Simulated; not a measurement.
# Timings for C4H5F2N: HF and r²SCAN

C4H5F2N (SMILES C=NC=CC(F)F) has 12 atoms, and is taken here as neutral and with spin multiplicity 1. A run at the r²SCAN-D4/def2-SVP level (123 basis functions) needed 1.9 s, on 2 threads of an Intel Xeon at 2.7 GHz. Every run below took under ten seconds.

Neighbour distances: C–F 1.36 Å, C–N 1.26 to 1.38 Å, C–C 1.33 to 1.50 Å, C–H 1.08 to 1.10 Å. Single points, computed with an electronic-structure code. Each run used 2 threads of an Intel Xeon at 2.7 GHz.
- r²SCAN-D4 (def2-SVP, 123 functions; no search from other starts): 1.9 s; energy −409.30112 hartree
- HF (STO-3G, 40 functions): 0.33 s; energy −402.25303 hartree

No cost ratio is given, since the runs differ in settings.

The r²SCAN-D4/def2-SVP run was launched with `dft run input.yaml --threads 2 --pin off --max-ram 4350MiB --events-out events.jsonl --progress --plain --runs-dir runs`.

Each time is the wall time of a single run on a shared host, where other jobs can slow it. The times of the program are those of a development build of December 2026. Unless noted, its times include a search for a lower state from other starts. Results belong to these settings; their convergence is not shown here.
